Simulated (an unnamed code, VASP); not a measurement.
# Timings for GdO: PBE, B3LYP and more

The system is a crystal of composition GdO. A run at the B3LYP level (2 atoms, 5×5×5 k mesh) took 56 s in the unnamed code, on 2 threads of an Arm Neoverse V1.

Cell: 2 atoms, space group P-6m2, edges of 3.113, 3.113 and 3.038 Å, angles of 90°, 90° and 120°, 12.75 Å³ per atom. Single points with forces and stress, run with the unnamed code. Settings: spin-polarised.

| Method | Basis | k mesh | Gap (eV) | Pressure (GPa) | Net moment (μB) | Wall time | Hardware | Notes |
| --- | --- | --- | --- | --- | --- | --- | --- | --- |
| PBE | all-electron LAPW | 10×10×9 | none | 31.0 | 7.10 | 71 s | 2 threads, Arm Neoverse V1 |  |
| r²SCAN+U | PAW, 500 eV | 7×7×6 | none | 35.3 | 7.82 | 14 s | 2 threads, Arm Neoverse N1 | U = 4 eV on Gd; also populations and fields on a grid |
| HF | PAW, 420 eV | 5×5×5 | 5.18 | 53.3 | 8.00 | 46 s | 2 threads, Arm Neoverse V1 |  |
| B3LYP | PAW, 420 eV | 5×5×5 | none | 37.5 | 7.40 | 56 s | 2 threads, Arm Neoverse V1 | also fields on a grid |
| HSE06 | PAW, 420 eV | 6×6×5 | none | 34.3 | 7.88 | 11 min | 2 threads, Intel Xeon at 2.5 GHz (Skylake/Cascade Lake) | also bands on a path |
| PBE0 | PAW, 420 eV | 5×5×5 | none | 33.2 | 7.79 | 47 s | 1 × NVIDIA H100 + 2 threads, AMD EPYC 7R13 (Zen 3) |  |

No ratio to PBE is drawn for the higher levels, since the runs differ in hardware or settings.

The cell is the same as above. Single points with forces, stress and populations, run with VASP 6.6.1. Settings: plane waves to 520 eV with PAW (Gd, O); spin-polarised.

| Method | k mesh | Gap (eV) | Pressure (GPa) | Net moment (μB) | Hardware | Notes |
| --- | --- | --- | --- | --- | --- | --- |
| PBE | 6×6×5 | none | 33.1 | 7.47 | 1 MPI rank, AMD EPYC 7R13 (Zen 3) |  |
| r²SCAN | 6×6×5 | none | 34.1 | 7.82 | 1 MPI rank, AMD EPYC 7R13 (Zen 3) |  |
| HF | 5×5×5 | none | 46.5 | 6.96 | 1 MPI rank, Intel Xeon | also fields on a grid |
| B3LYP | 5×5×5 | none | 37.1 | 7.01 | 2 MPI ranks, Intel Xeon Platinum 8259CL (Cascade Lake) |  |

The starting cell is the same as above. Relaxation of cell and atoms, computed with the unnamed code. Settings: plane waves to 420 eV with PAW; a 5×5×5 k mesh; spin-polarised. HSE06 took 2.5 min on one NVIDIA H100 GPU and 2 threads of an AMD EPYC 7R13 (Zen 3). Result: relaxed volume 15.27 Å³/atom, no gap, net moment 7.98 μB.

The B3LYP (unnamed code) run was launched with `dft run input.yaml --threads 2 --pin off --max-ram 5632MiB --backend cpu --events-out ev --progress --plain --runs-dir out`.

Each time is the wall time of a single run on a shared host, where other jobs can slow it. Other jobs may have used the GPU too. The times of the unnamed code are those of a development build of December 2026. With spin, its times can include a search for a lower state. Gaps are read on the k mesh, which can miss the band edges. The 5×5×5 mesh is coarse, and a denser one would cost more. Some runs may not have reached the lowest state. Results belong to these settings; their convergence is not shown here.
